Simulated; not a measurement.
How long does r²SCAN take for SiPNH4?

SiPNH4 (SMILES [SiH2][NH+]=P) has 7 atoms, and is taken here with a charge of +1 and with spin multiplicity 2. A run at the r²SCAN-D4/def2-SVP level (70 basis functions) finished in 1.6 s, on 1 thread of an Intel Xeon 6975P-C (Granite Rapids). Every run below took under ten seconds.

Neighbour distances include: P–N 1.72 Å, Si–N 1.70 Å, P–H 1.41 Å, Si–H 1.44 to 1.45 Å. Single points, run with an electronic-structure code. Settings: unrestricted. Hardware for each run: 1 thread of an Intel Xeon 6975P-C (Granite Rapids).

Method     Basis                    Energy (hartree)  Wall time  Notes
r²SCAN-D4  def2-SVP (70 functions)  −687.36617        1.6 s      no search from other starts
HF         STO-3G (27 functions)    −678.40084        0.18 s

No ratio is drawn from the two times, since the runs differ in settings. ⟨S²⟩ of the unrestricted determinant reaches 0.94, against 0.75 for a pure spin state.

The r²SCAN-D4/def2-SVP run was launched with:
    dft run input.yaml --threads 1 --pin off --max-ram 2610MiB --events-out events.jsonl --progress --plain --runs-dir runs

Times are wall-clock times, each measured once on a host shared with other jobs, which makes it rough. The program was a development build of December 2026, and later builds may differ in speed. Unless noted, its times include a search for a lower state from other starts. Results belong to these settings; their convergence is not shown here.
